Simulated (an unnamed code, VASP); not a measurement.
# AgBiI4: results and run times by method

The system is a crystal of composition AgBiI4. A relaxation of cell and atoms at the r²SCAN+rVV10 level (6 atoms, 6×6×6 k mesh) needed 3.8 min in the unnamed code, on 2 threads of an Arm Neoverse V2.

Starting cell: 6 atoms, space group I-4, edges of 7.726 Å, angles of 131.5°, 131.5° and 71°, 42.17 Å³ per atom. Relaxation of cell and atoms, run with the unnamed code. Settings: plane waves to 500 eV with PAW; a 6×6×6 k mesh; no spin polarisation. r²SCAN+rVV10 took 3.8 min on 2 threads of an Arm Neoverse V2. Result: relaxed volume 42.12 Å³/atom, gap 1.97 eV.

Starting cell: 6 atoms, space group P1, edges of 7.822, 7.815 and 7.729 Å, angles of 131.6°, 132.3° and 70.5°, 42.67 Å³ per atom. Relaxation of cell and atoms, run with VASP 6.6.1. Settings: plane waves to 500 eV with PAW (Ag, Bi_d, I); a 4×4×4 k mesh; no spin polarisation; PBEsol. Result: relaxed volume 42.07 Å³/atom, gap 1.79 eV.

The r²SCAN+rVV10 run was launched with `dft run input.yaml --threads 2 --pin off --max-ram 2211MiB --backend cpu --events-out ev --progress --plain --runs-dir out`.

Each time is the wall time of a single run on a shared host, where other jobs can slow it. The times of the unnamed code are those of a development build of December 2026. Gaps are read on the k mesh, which can miss the band edges. Results belong to these settings; their convergence is not shown here.
